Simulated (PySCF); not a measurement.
# The cost of calculations on C4H7NS

C4H7NS (SMILES CC(S)CC#N) has 13 atoms, and is taken here as neutral and with spin multiplicity 1. An NMR calculation at the PBE0/pcSseg-1 level (144 basis functions) needed 14 s in PySCF, on 1 thread of an Arm Neoverse V1. Every run below took under a minute.

Neighbour distances include: C–S 1.84 Å, C–N 1.14 Å, C–C 1.44 to 1.53 Å, S–H 1.33 Å. NMR calculations, computed with PySCF 2.14.0 (with in-house routines). Settings: pcSseg-1 (144 functions); density fitting. Each run used 1 thread of an Arm Neoverse V1.
- PBE0 (also field gradients): 14 s; mean C shielding 131.1 ppm, mean H shielding 29.70 ppm, HOMO–LUMO gap 7.25 eV
- ωB97X: 17 s; mean C shielding 134.3 ppm, mean H shielding 29.86 ppm, HOMO–LUMO gap 11.81 eV

No cost ratio is given, since the runs differ in settings.

Each time is the wall time of a single run on a shared host, where other jobs can slow it. Results belong to these settings; their convergence is not shown here.
